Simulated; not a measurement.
# Cr2O2 at 9 levels of theory: results, times and hardware

Cr2O2 has 4 atoms, and is taken here with a charge of −1 and with spin multiplicity 6, which need not be its ground state. A run at the RPA@PBE/def2-TZVPD level (176 basis functions) needed 11 s, on 4 threads of an Arm Neoverse V2, building on an earlier run. Every run below took under a minute.

Neighbour distances: Cr–Cr 2.55 Å, Cr–O 1.62 to 1.98 Å. Single points, run with an electronic-structure code. Settings: def2-TZVPD (176 functions); unrestricted; no search from other starts; started from an earlier run. Hardware for each run: 4 threads of an Arm Neoverse V2.

| Method | Energy (hartree) | Correlation energy (hartree) | Wall time | Notes |
| --- | --- | --- | --- | --- |
| PBE-D4 | −2238.96145 | – | 11 s |  |
| r²SCAN-D4 | −2239.43421 | – | 29 s |  |
| HF | −2236.36757 | – | 16 s |  |
| B3LYP-D4 | −2239.56713 | – | 19 s |  |
| HSE06-D4 | −2238.90455 | – | 16 s |  |
| PBE0-D4 | −2238.92536 | – | 16 s |  |
| B2PLYP | −2239.03680 | – | 36 s | 12 frozen orbitals |
| MP2 | −2237.65066 | −1.28307 | 16 s | 12 frozen orbitals |
| RPA@PBE | −2238.22412 | −2.10223 | 11 s | 12 frozen orbitals |

No ratio to PBE-D4 is drawn for the higher levels, because of a start from an earlier run. The highest filled level lies above zero in at least one run, where the extra charge is then held only by the finite basis. ⟨S²⟩ of the unrestricted determinant reaches 10.42, against 8.75 for a pure spin state.

The RPA@PBE run was launched with `dft run in.yaml --threads 4 --pin off --events-out ev --progress --plain --max-ram 3916MiB`.

Each time is the wall time of a single run on a host shared with other jobs, which makes it rough. The times of the program are those of a development build of December 2026. Results belong to these settings; their convergence is not shown here.
